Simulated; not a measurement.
# What r²SCAN and PBE0 cost for BSi2H5Cl

BSi2H5Cl (SMILES B[Si+]([SiH3])Cl) has 9 atoms, and is taken here with a charge of +1 and with spin multiplicity 1. A run at the PBE0/def2-TZVPD level (214 basis functions) needed 4.8 s, on 2 threads of an Intel Xeon Platinum 8259CL (Cascade Lake). Every run below took under ten seconds.

Neighbour distances include: Si–Cl 1.99 Å, Si–Si 2.40 Å, B–Si 1.95 Å, Si–H 1.46 to 1.47 Å. Single points, run with an electronic-structure code. Each one ran with 1 thread of an AMD EPYC (Zen 3).

| Method | Basis | Energy (hartree) | HOMO–LUMO gap (eV) | Wall time | Notes |
| --- | --- | --- | --- | --- | --- |
| r²SCAN-D4 | def2-SVP (93 functions) | −1066.28330 | 3.50 | 5.1 s | no search from other starts |
| HF | STO-3G (37 functions) | −1052.90496 | – | 0.55 s |  |

No cost ratio is given, since the runs differ in settings.

Another geometry was used too. Neighbour distances include: Si–Cl 2.07 Å, Si–Si 2.33 Å, B–Si 1.92 Å, Si–H 1.49 Å. Single point, run with an electronic-structure code. Settings: def2-TZVPD (214 functions). PBE0 took 4.8 s on 2 threads of an Intel Xeon Platinum 8259CL (Cascade Lake). Result: energy −1066.32714 hartree.

The PBE0/def2-TZVPD run was launched with `dft run input.yaml --threads 2 --pin off --max-ram 4350MiB --events-out events.jsonl --progress --plain --runs-dir runs`.

Times are wall-clock times, each measured once on a host shared with other jobs, which makes it rough. The program was a development build of December 2026, and later builds may differ in speed. Unless noted, its times include a search for a lower state from other starts. The results hold for the settings shown, and need not be converged.
